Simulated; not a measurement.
The cost of calculations on BaAl2Te4

The system is a crystal of composition BaAl2Te4. A relaxation of cell and atoms at the r²SCAN+rVV10 level (7 atoms, 6×6×4 k mesh) needed 4.5 min, on 4 threads of an AMD EPYC 7571. Every run below took under five minutes.

Starting cell: 7 atoms, space group C2/m, edges of 8.757, 8.757 and 6.901 Å, angles of 111°, 111° and 27.5°, 32.43 Å³ per atom. Relaxation of cell and atoms, computed with an electronic-structure code. Settings: plane waves to 500 eV with PAW; a 6×6×4 k mesh; no spin polarisation. r²SCAN+rVV10 took 4.5 min on 4 threads of an AMD EPYC 7571. Result: relaxed volume 33.08 Å³/atom, gap 0.69 eV.

Starting cell: 7 atoms, space group C2/m, edges of 8.582, 8.582 and 7.831 Å, angles of 116.7°, 116.7° and 29.8°, 36.29 Å³ per atom. Relaxation of cell and atoms, run with an electronic-structure code. Further output: fields on a grid. Settings: plane waves to 420 eV with PAW; a 6×6×4 k mesh; no spin polarisation. PBEsol took 2.7 min on 4 threads of an AMD EPYC 7571. Result: relaxed volume 32.43 Å³/atom, gap 0.34 eV.

The r²SCAN+rVV10 run was launched with:
    dft run input.yaml --threads 4 --pin off --max-ram 4608MiB --backend cpu --events-out ev --progress --plain --runs-dir out

Times are wall-clock times, each measured once on a host shared with other jobs, which makes it rough. The program was a development build of December 2026, and later builds may differ in speed. Gaps are read on the k mesh, which can miss the band edges. Results belong to these settings; their convergence is not shown here.
